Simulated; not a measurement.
Timings for Hf32O63Br: PBEsol and HSE06

The system is a supercell of composition Hf32O63Br. A run at the HSE06 level (96 atoms, 1×1×1 shifted k mesh) finished in 1.8 min, on one NVIDIA GB200 GPU and 8 threads of an Arm Neoverse V2.

Cell: 96 atoms, edges of 10.192, 10.353 and 10.541 Å, angles of 90°, 99.6° and 90°, 11.42 Å³ per atom. Single point with forces, populations and analysis of states, computed with an electronic-structure code. Settings: plane waves to 420 eV with PAW; a 1×1×1 shifted k mesh; spin-polarised; symmetry off. HSE06 took 1.8 min on one NVIDIA GB200 GPU and 8 threads of an Arm Neoverse V2. Result: gap 0.93 eV, largest force 0.435 eV/Å, net moment 1.00 μB.

Starting cell: 96 atoms, edges of 10.192, 10.353 and 10.541 Å, angles of 90°, 99.6° and 90°, 11.42 Å³ per atom. Its atoms' positions may differ from those above. Relaxation of the atoms, computed with an electronic-structure code. Further output: populations. Settings: plane waves to 420 eV with PAW; a 1×1×1 shifted k mesh; spin-polarised; symmetry off. PBEsol took 17 s on one NVIDIA GB200 GPU and 8 threads of an Arm Neoverse V2. Result: gap 0.24 eV, net moment 1.00 μB.

The HSE06 run was launched with:
    dft run in.yaml --threads 8 --pin off --max-ram 118750MiB --runs-dir r --events-out ev --progress --plain --backend cuda --devices 0, --max-vram 170GiB

Times are wall-clock times, each measured once on a shared host, where other jobs can slow it. Other jobs may have used the GPU too. The program was a development build of December 2026, and later builds may differ in speed. With spin, its times can include a search for a lower state. Gaps lie between the cell's highest filled and lowest empty level on the k mesh. The results hold for the settings shown, and need not be converged.
